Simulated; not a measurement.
# The cost of calculations on CHOSi

CHOSi has 4 atoms, and is taken here with a charge of −1 and with spin multiplicity 1. A run at the CCSD(T)/def2-TZVPPD level (142 basis functions) took 9.0 s, on 2 threads of an Arm Neoverse V1. Every run below took under ten seconds.

Neighbour distances: Si–O 1.55 Å, Si–C 1.66 Å, C–H 1.09 Å. Single points, computed with an electronic-structure code. Settings: def2-TZVPPD (142 functions). Each run used 2 threads of an Arm Neoverse V1.
- PBE-D4: 1.2 s; energy −403.17419 hartree
- r²SCAN-D4: 2.6 s; energy −403.35497 hartree
- B3LYP-D4: 1.6 s; energy −403.46628 hartree
- PBE0-D4: 1.5 s; energy −403.18531 hartree, HOMO–LUMO gap 3.62 eV
- ωB97M-V: 5.0 s; energy −403.38307 hartree
- CCSD(T) (7 frozen orbitals): 9.0 s; energy −402.78450 hartree, correlation energy −0.57077 hartree

With matching settings and hardware, r²SCAN-D4 took about 2.1 times as long as PBE-D4, ωB97M-V about 4.2 times and CCSD(T) about 7.5 times.

The CCSD(T) run was launched with `dft run in.yaml --threads 2 --pin off --events-out ev --progress --plain --max-ram 4352MiB`.

Each time is the wall time of a single run on a shared host, where other jobs can slow it. The times of the program are those of a development build of December 2026. Unless noted, its times include a search for a lower state from other starts. The results hold for the settings shown, and need not be converged.
